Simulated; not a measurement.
Timings for In2H4S2F2: HF and r²SCAN

In2H4S2F2 has 10 atoms, and is taken here as neutral and with spin multiplicity 1. A run at the r²SCAN-D4/def2-SVP level (136 basis functions) took 4.5 s, on 2 threads of an Arm Neoverse V2. Every run below took under ten seconds.

Neighbour distances: In–F 2.48 Å, S–H 1.32 to 1.33 Å. No bond of normal length joins its 5 pieces, which come within 2.27 Å. Single points, computed with an electronic-structure code. Each run used 2 threads of an Arm Neoverse V2.

Method     Basis                     Energy (hartree)  HOMO–LUMO gap (eV)  Wall time  Notes
r²SCAN-D4  def2-SVP (136 functions)  −1378.49308       4.56                4.5 s      no search from other starts; core potential
HF         STO-3G (86 functions)     −12350.36169      –                   2.1 s

No ratio is drawn from the two times, since the runs differ in settings.

The r²SCAN-D4/def2-SVP run was launched with:
    dft run input.yaml --threads 2 --pin off --max-ram 6090MiB --events-out events.jsonl --progress --plain --runs-dir runs

Each time is the wall time of a single run on a host shared with other jobs, which makes it rough. The program was a development build of December 2026, and later builds may differ in speed. Unless noted, its times include a search for a lower state from other starts. Results belong to these settings; their convergence is not shown here.
